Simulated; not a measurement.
# C5H7F2 at 3 levels of theory: results, times and hardware

C5H7F2 (SMILES C=C(F)[C+](C)CF) has 14 atoms, and is taken here with a charge of +1 and with spin multiplicity 1. A run at the CCSD(T)/def2-SVP level (133 basis functions) finished in 22 s, on 4 threads of an Arm Neoverse V1. Every run below took under a minute.

Neighbour distances: C–F 1.32 to 1.35 Å, C–C 1.36 to 1.47 Å, C–H 1.09 to 1.11 Å. Single points, run with an electronic-structure code. Each one ran with 4 threads of an Arm Neoverse V1.

| Method | Basis | Energy (hartree) | Correlation energy (hartree) | Wall time | Notes |
| --- | --- | --- | --- | --- | --- |
| MP2 | def2-TZVPP (315 functions) | −393.41601 | −1.28062 | 7.5 s | 7 frozen orbitals |
| CCSD(T) | def2-SVP (133 functions) | −392.77368 | −1.10478 | 22 s | 7 frozen orbitals |

No ratio is drawn from the two times, since the runs differ in settings.

Another geometry was used too. Neighbour distances: C–F 1.34 to 1.35 Å, C–C 1.35 to 1.47 Å, C–H 1.08 to 1.11 Å. Single point, run with an electronic-structure code. Settings: def2-SVP (133 functions); no search from other starts. r²SCAN-D4 took 1.6 s on 4 threads of an Arm Neoverse V1. Result: energy −393.58770 hartree.

The CCSD(T)/def2-SVP run was launched with `dft run input.yaml --threads 4 --pin off --max-ram 7830MiB --events-out events.jsonl --progress --plain --runs-dir runs`.

Times are wall-clock times, each measured once on a shared host, where other jobs can slow it. The times of the program are those of a development build of December 2026. Unless noted, its times include a search for a lower state from other starts. Results belong to these settings; their convergence is not shown here.
